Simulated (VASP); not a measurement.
# The cost of calculations on Sr4Nb3O10

The system is a slab of composition Sr4Nb3O10. A run at the r²SCAN+rVV10 level (17 atoms, 8×8×1 k mesh) finished in 62 min in VASP, with 1 MPI rank on an AMD EPYC (Zen 5).

Starting cell: 17 atoms, edges of 3.986, 3.986 and 25.957 Å, angles of 90°. Relaxation of the atoms, run with VASP 6.6.1. Settings: plane waves to 520 eV with PAW (Nb_sv, O, Sr_sv); a 7×7×1 k mesh; no spin polarisation. LDA took 46 min with 4 MPI ranks on an AMD EPYC 7R13 (Zen 3). Result: no gap.

A busy host probably lengthened the run of LDA.

Another structure of this composition: 17 atoms, edges of 4.028, 4.028 and 26.083 Å, angles of 90°. Single point with forces and stress, computed with VASP 6.6.1. Settings: plane waves to 580 eV with PAW (Nb_sv, O, Sr_sv); an 8×8×1 k mesh; no spin polarisation. r²SCAN+rVV10 took 62 min with 1 MPI rank on an AMD EPYC (Zen 5). Result: no gap, largest force 0.043 eV/Å.

The time of r²SCAN+rVV10 includes a first step with PBE, which took 18 min.

Each step of the r²SCAN+rVV10 run was launched with `mpirun -np 1 vasp_std > vasp.out`.

Each time is the wall time of a single run on a shared host, where other jobs can slow it. The results hold for the settings shown, and need not be converged.
